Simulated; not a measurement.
# CH2FNSSi: results and run times by method

CH2FNSSi (SMILES F[SiH]1N=C1S) has 7 atoms, and is taken here as neutral and with spin multiplicity 1. A run at the CCSD(T)/def2-TZVPP level (205 basis functions) finished in 1.8 min, on 2 threads of an Arm Neoverse V2. Every run below took under five minutes.

Neighbour distances include: Si–F 1.58 Å, C–S 1.71 Å, Si–N 1.74 Å, Si–C 1.76 Å. Single points, run with an electronic-structure code. Each one ran with 2 threads of an Arm Neoverse V2.

| Method | Basis | Energy (hartree) | Correlation energy (hartree) | HOMO–LUMO gap (eV) | Dipole (D) | Wall time | Notes |
| --- | --- | --- | --- | --- | --- | --- | --- |
| BLYP-D4 | def2-TZVPP (205 functions) | −881.69529 | – | 3.87 | – | 2.8 s |  |
| revPBE-D4 | def2-TZVPP (205 functions) | −881.54139 | – | 3.86 | – | 2.8 s |  |
| B97M-V | def2-TZVPP (205 functions) | −881.49727 | – | 4.45 | – | 12 s |  |
| r²SCAN-D4 | def2-TZVPP (205 functions) | −881.57196 | – | 4.24 | 1.29 | 7.0 s | also forces |
| HSE06-D4 | def2-TZVPP (205 functions) | −881.23096 | – | 5.37 | – | 3.4 s |  |
| LC-ωPBE | def2-TZVPP (205 functions) | −881.37950 | – | 11.20 | – | 3.5 s |  |
| PBE0-D4 | def2-TZVPP (205 functions) | −881.25354 | – | 6.16 | – | 4.0 s |  |
| B2PLYP | def2-TZVPP (205 functions) | −881.34315 | – | – | – | 8.0 s | 13 frozen orbitals |
| MP2 | def2-QZVPP (371 functions) | −880.49138 | −0.95512 | – | – | 23 s | 13 frozen orbitals |
| RPA@PBE | def2-TZVPP (205 functions) | −880.83782 | −1.39891 | – | – | 6.5 s | 13 frozen orbitals |
| CCSD(T) | def2-TZVPP (205 functions) | −880.45546 | −0.94868 | – | – | 1.8 min | 13 frozen orbitals |

On like hardware and at like settings, B2PLYP/def2-TZVPP took about 2.9 times as long as BLYP-D4/def2-TZVPP, RPA@PBE/def2-TZVPP about 2.4 times and CCSD(T)/def2-TZVPP about 39 times. No ratio to BLYP-D4/def2-TZVPP is drawn for r²SCAN-D4/def2-TZVPP or MP2/def2-QZVPP, since the runs differ in settings.

The CCSD(T)/def2-TZVPP run was launched with `dft run in.yaml --threads 2 --pin off --events-out ev --progress --plain --max-ram 4352MiB`.

Times are wall-clock times, each measured once on a host shared with other jobs, which makes it rough. The times of the program are those of a development build of December 2026. Unless noted, its times include a search for a lower state from other starts. The results hold for the settings shown, and need not be converged.
